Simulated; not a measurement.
# How long does CCSD(T) take for CH2NaO?

CH2NaO (SMILES C=O.[Na+]) has 5 atoms, and is taken here with a charge of +1 and with spin multiplicity 1. A run at the CCSD(T)/def2-TZVPPD level (146 basis functions) needed 16 s, on 2 threads of an Arm Neoverse V1. Every run below took under a minute.

Neighbour distances: C–O 1.21 Å, C–H 1.10 Å. No bond of normal length joins Na and CH2O, which come within 3.25 Å. Single points, run with an electronic-structure code. Settings: def2-TZVPPD (146 functions). Each run used 2 threads of an Arm Neoverse V1.
- PBE-D4: 1.1 s; energy −276.40916 hartree
- r²SCAN-D4: 2.5 s; energy −276.56540 hartree
- B3LYP-D4: 1.8 s; energy −276.67478 hartree
- PBE0-D4: 1.5 s; energy −276.42585 hartree, HOMO–LUMO gap 5.65 eV
- ωB97M-V: 6.0 s; energy −276.60116 hartree
- CCSD(T) (3 frozen orbitals): 16 s; energy −276.19917 hartree, correlation energy −0.58631 hartree

With matching settings and hardware, r²SCAN-D4 took about 2.1 times as long as PBE-D4, ωB97M-V about 5.2 times and CCSD(T) about 14 times.

The CCSD(T) run was launched with `dft run in.yaml --threads 2 --pin off --events-out ev --progress --plain --max-ram 5222MiB`.

Each time is the wall time of a single run on a host shared with other jobs, which makes it rough. The program was a development build of December 2026, and later builds may differ in speed. Unless noted, its times include a search for a lower state from other starts. The results hold for the settings shown, and need not be converged.
